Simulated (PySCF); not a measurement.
# Timings for C5H13O2P: KT2 and PBE0

C5H13O2P (SMILES CCCP(C)(=O)CO) has 21 atoms, and is taken here as neutral and with spin multiplicity 1. An NMR calculation at the PBE0/pcSseg-1 level (208 basis functions) took 65 s in PySCF, on 1 thread of an Arm Neoverse N1. Every run below took under five minutes.

Neighbour distances include: P–O 1.51 Å, C–P 1.81 to 1.84 Å, C–O 1.39 Å, C–C 1.52 Å. NMR calculations, computed with PySCF 2.14.0 (with in-house routines). Settings: pcSseg-1 (208 functions); density fitting. Each run used 1 thread of an Arm Neoverse N1.
- KT2: 93 s; mean C shielding 154.3 ppm, mean H shielding 29.51 ppm, HOMO–LUMO gap 5.95 eV
- PBE0 (continuum solvent, cyclohexane): 65 s; mean C shielding 156.7 ppm, mean H shielding 29.56 ppm, HOMO–LUMO gap 8.47 eV

No cost ratio is given, since the runs differ in settings.

Times are wall-clock times, each measured once on a host shared with other jobs, which makes it rough. The results hold for the settings shown, and need not be converged.
